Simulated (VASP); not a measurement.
# What PBEsol and r²SCAN cost for HfPt3

The system is a crystal of composition HfPt3. A relaxation of cell and atoms at the r²SCAN level (4 atoms, 12×12×12 k mesh) took 17 min in VASP, with 1 MPI rank on an AMD EPYC (Zen 5).

Starting cell: 4 atoms, space group Pm-3m, edges of 4.002 Å, angles of 90°, 16.03 Å³ per atom. Relaxations of cell and atoms, run with VASP 6.6.1. Settings: no spin polarisation.
- PBEsol (plane waves to 500 eV with PAW (Hf_pv, Pt); 7×7×7 mesh): 87 s with 1 MPI rank on an Intel Xeon Platinum 8481C (Sapphire Rapids); relaxed volume 15.76 Å³/atom, no gap
- r²SCAN (plane waves to 550 eV with PAW (Hf_pv, Pt); 12×12×12 mesh): 17 min with 1 MPI rank on an AMD EPYC (Zen 5); relaxed volume 16.04 Å³/atom, no gap

No cost ratio is given, since the runs differ in hardware and settings. The time of r²SCAN includes a first relaxation with PBE, which took 5.5 min.

Each step of the r²SCAN run was launched with `mpirun -np 1 vasp_std > vasp.out`.

Times are wall-clock times, each measured once on a shared host, where other jobs can slow it. Results belong to these settings; their convergence is not shown here.
